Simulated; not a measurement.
# Timings for CH9B7O: PBE, RPA@PBE and more

CH9B7O has 18 atoms, and is taken here with a charge of −2 and with spin multiplicity 1. A run at the RPA@PBE/def2-SVPD level (255 basis functions) finished in 15 s, on 4 threads of an Intel Xeon Platinum 8259CL (Cascade Lake), building on an earlier run.

Neighbour distances include: C–O 1.39 Å, B–O 1.47 Å, B–B 1.67 to 1.84 Å, C–H 1.12 Å. Single points, run with an electronic-structure code. Each one ran with 4 threads of an Intel Xeon Platinum 8259CL (Cascade Lake).

| Method | Basis | Energy (hartree) | Correlation energy (hartree) | HOMO–LUMO gap (eV) | Wall time | Notes |
| --- | --- | --- | --- | --- | --- | --- |
| PBE-D4 | def2-SVPD (255 functions) | −292.14730 | – | 2.73 | 6.5 s | no search from other starts; started from an earlier run |
| r²SCAN-D4 | def2-TZVPD (417 functions) | −292.67058 | – | 2.85 | 15 s | no search from other starts; started from an earlier run |
| HF | STO-3G (54 functions) | −286.82631 | – | 18.30 | 0.55 s | no search from other starts |
| HSE06 | def2-SVPD (255 functions) | −292.15959 | – | – | 9.0 s |  |
| PBE0-D4 | def2-SVPD (255 functions) | −292.20031 | – | 4.34 | 8.0 s | no search from other starts; started from an earlier run |
| ωB97M-V | def2-TZVPD (417 functions) | −292.69535 | – | 6.06 | 46 s | no search from other starts; started from an earlier run |
| MP2 | def2-SVPD (255 functions) | −291.54816 | −1.07741 | – | 10 s | 9 frozen orbitals; no search from other starts; started from an earlier run |
| RPA@PBE | def2-SVPD (255 functions) | −292.14650 | −1.73696 | – | 15 s | 9 frozen orbitals; no search from other starts; started from an earlier run |

No ratio to PBE-D4/def2-SVPD is drawn for the higher levels, because of different settings or a start from an earlier run. The highest filled level lies above zero in at least one run, where the extra charge is then held only by the finite basis.

The RPA@PBE/def2-SVPD run was launched with `dft run in.yaml --threads 4 --pin off --events-out ev --progress --plain --max-ram 8704MiB`.

Each time is the wall time of a single run on a host shared with other jobs, which makes it rough. The program was a development build of December 2026, and later builds may differ in speed. Unless noted, its times include a search for a lower state from other starts. The results hold for the settings shown, and need not be converged.
